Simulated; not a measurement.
# GaSiH2Cl3 at 2 levels of theory: results, times and hardware

GaSiH2Cl3 has 7 atoms, and is taken here as neutral and with spin multiplicity 1. A run at the r²SCAN-D4/def2-SVP level (114 basis functions) needed 2.7 s, on 2 threads of an Arm Neoverse V2. Every run below took under ten seconds.

Neighbour distances: Ga–Cl 2.56 Å, Ga–Si 2.64 Å, Si–Cl 2.03 to 2.33 Å. No bond of normal length joins GaSiCl3, H and H, which come within 0.81 Å. Single points, computed with an electronic-structure code. Each one ran with 2 threads of an Arm Neoverse V2.

| Method | Basis | Energy (hartree) | HOMO–LUMO gap (eV) | Wall time | Notes |
| --- | --- | --- | --- | --- | --- |
| r²SCAN-D4 | def2-SVP (114 functions) | −3595.35834 | 3.32 | 2.7 s | no search from other starts |
| HF | STO-3G (56 functions) | −3551.42203 | – | 2.0 s |  |

No ratio is drawn from the two times, since the runs differ in settings.

The r²SCAN-D4/def2-SVP run was launched with `dft run input.yaml --threads 2 --pin off --max-ram 4350MiB --events-out events.jsonl --progress --plain --runs-dir runs`.

Each time is the wall time of a single run on a shared host, where other jobs can slow it. The program was a development build of December 2026, and later builds may differ in speed. Unless noted, its times include a search for a lower state from other starts. Results belong to these settings; their convergence is not shown here.
